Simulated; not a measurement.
# Cs8Pb6Sn2Cl24: results and run times by method

The system is a supercell of composition Cs8Pb6Sn2Cl24. A run at the HSE06 level (40 atoms, 1×1×1 shifted k mesh) took 3.8 min, on 7 threads of an Arm Neoverse V2.

Cell: 40 atoms, edges of 11.234 Å, angles of 90°, 35.45 Å³ per atom. Single point with forces, populations and analysis of states, run with an electronic-structure code. Settings: plane waves to 420 eV with PAW; a 1×1×1 shifted k mesh; no spin polarisation; symmetry off. HSE06 took 3.8 min on 7 threads of an Arm Neoverse V2. Result: gap 4.03 eV, largest force 0.046 eV/Å.

Starting cell: 40 atoms, edges of 11.234 Å, angles of 90°, 35.45 Å³ per atom. Its atoms' positions may differ from those above. Relaxation of the atoms, computed with an electronic-structure code. Further output: populations. Settings: plane waves to 420 eV with PAW; a 1×1×1 shifted k mesh; no spin polarisation; symmetry off. PBEsol took 2.2 min on 7 threads of an Arm Neoverse V2. Result: gap 3.12 eV.

The HSE06 run was launched with `dft run in.yaml --threads 7 --pin off --max-ram 13300MiB --runs-dir r --events-out ev --progress --plain`.

Times are wall-clock times, each measured once on a shared host, where other jobs can slow it. The times of the program are those of a development build of December 2026. Gaps lie between the cell's highest filled and lowest empty level on the k mesh. Results belong to these settings; their convergence is not shown here.
